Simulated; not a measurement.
# What B97M-V and B3LYP5 cost for C4H3F5

C4H3F5 has 12 atoms, and is taken here with a charge of −1 and with spin multiplicity 2. A run at the B3LYP5/pcseg-2 level (312 basis functions) finished in 11 s, on one NVIDIA H100 GPU and 2 threads of an AMD EPYC 7R13 (Zen 3). Every run below took under a minute.

Neighbour distances: C–F 1.34 to 1.36 Å, C–C 1.53 to 1.54 Å, C–H 1.09 Å. Single point with forces, run with an electronic-structure code. Settings: cc-pVTZ (312 functions); unrestricted; no search from other starts. B97M-V took 9.5 s on one NVIDIA H100 GPU and 2 threads of an AMD EPYC 7R13 (Zen 3). Result: energy −653.39882 hartree.

Another geometry was used too. Neighbour distances: C–F 1.19 to 1.39 Å, C–C 1.61 to 1.73 Å, C–H 0.88 to 1.11 Å. The geometry need not be a minimum. Single point, computed with an electronic-structure code. Settings: pcseg-2 (312 functions); unrestricted. B3LYP5 took 11 s on one NVIDIA H100 GPU and 2 threads of an AMD EPYC 7R13 (Zen 3). Result: energy −653.20048 hartree.

The B3LYP5/pcseg-2 run was launched with `dft run in.yaml --threads 2 --pin off --events-out ev --progress --plain --max-ram 32768MiB --backend cuda --devices 0, --max-vram 18GiB`.

Each time is the wall time of a single run on a host shared with other jobs, which makes it rough. Other jobs may have used the GPU too. The times of the program are those of a development build of December 2026. Unless noted, its times include a search for a lower state from other starts. The results hold for the settings shown, and need not be converged.
